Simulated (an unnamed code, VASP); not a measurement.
# Timings for TlO3I: r²SCAN

The system is a crystal of composition TlO3I. A relaxation of cell and atoms at the r²SCAN+rVV10 level (10 atoms, 6×6×6 k mesh) took 43 min in VASP, with 1 MPI rank on an Intel Xeon.

Starting cell: 10 atoms, space group Pm-3m, edges of 5.936 Å, angles of 60°, 14.79 Å³ per atom. Relaxation of cell and atoms, run with VASP 6.6.1. Settings: plane waves to 660 eV with PAW (I, O, Tl_d); a 6×6×6 k mesh; no spin polarisation. r²SCAN+rVV10 took 43 min with 1 MPI rank on an Intel Xeon. Result: relaxed volume 14.68 Å³/atom, no gap.

The time of r²SCAN+rVV10 includes a first relaxation with PBE, which took 6.3 min.

Starting cell: 10 atoms, space group Fm-3m, edges of 6.368 Å, angles of 60°, 18.26 Å³ per atom. Relaxation of cell and atoms, run with the unnamed code. Further output: fields on a grid. Settings: plane waves to 420 eV with PAW; a 4×4×4 k mesh; no spin polarisation; PBEsol. Result: relaxed volume 14.79 Å³/atom, no gap.

Each step of the r²SCAN+rVV10 run was launched with `mpirun -np 1 vasp_std > vasp.out`.

Times are wall-clock times, each measured once on a shared host, where other jobs can slow it. The results hold for the settings shown, and need not be converged.
